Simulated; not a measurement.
# SiNHCl at 10 levels of theory: results, times and hardware

SiNHCl has 4 atoms, and is taken here with a charge of +1 and with spin multiplicity 3, which need not be its ground state. A run at the CCSDT(Q)/cc-pVDZ level (55 basis functions) needed 16 s, on one NVIDIA H100 GPU and 2 threads of an AMD EPYC 7R13 (Zen 3). Every run below took under a minute.

Neighbour distances: Si–Cl 2.05 Å, Si–N 1.81 Å, N–H 1.03 Å. Single points, computed with an electronic-structure code. Settings: cc-pVDZ (55 functions); unrestricted.

| Method | Energy (hartree) | Correlation energy (hartree) | Wall time | Hardware | Notes |
| --- | --- | --- | --- | --- | --- |
| PBE | −804.27729 | – | 1.4 s | 1 thread, AMD EPYC 7R13 (Zen 3) |  |
| r²SCAN | −804.58953 | – | 2.6 s | 1 thread, AMD EPYC 7R13 (Zen 3) |  |
| HF | −803.14543 | – | 1.3 s | 1 thread, AMD EPYC 7R13 (Zen 3) |  |
| B3LYP | −804.70399 | – | 1.7 s | 1 thread, AMD EPYC 7R13 (Zen 3) |  |
| PBE0 | −804.33593 | – | 1.9 s | 1 thread, AMD EPYC 7R13 (Zen 3) |  |
| ωB97M-V | −804.61263 | – | 7.0 s | 1 thread, AMD EPYC 7R13 (Zen 3) |  |
| B2PLYP | −804.35014 | – | 2.5 s | 1 thread, AMD EPYC 7R13 (Zen 3) | 11 frozen orbitals |
| RPA@PBE | −803.67932 | −0.57777 | 2.2 s | 1 thread, AMD EPYC 7R13 (Zen 3) | 11 frozen orbitals |
| CCSD(T) | −803.51687 | −0.37143 | 4.0 s | 1 thread, AMD EPYC 7R13 (Zen 3) | 11 frozen orbitals |
| CCSDT(Q) | −803.52003 | −0.37459 | 16 s | 1 × NVIDIA H100 + 2 threads, AMD EPYC 7R13 (Zen 3) | 11 frozen orbitals |

No ratio to PBE is drawn for the higher levels, because of different hardware or searches for a lower state. CCSDT(Q) lies 3.16 millihartree below CCSD(T).

The CCSDT(Q) run was launched with `dft run in.yaml --threads 2 --pin off --events-out ev --progress --plain --max-ram 24576MiB --backend cuda --devices 0, --max-vram 18GiB`.

Each time is the wall time of a single run on a host shared with other jobs, which makes it rough. Other jobs may have used the GPU too. The program was a development build of December 2026, and later builds may differ in speed. Unless noted, its times include a search for a lower state from other starts. Results belong to these settings; their convergence is not shown here.
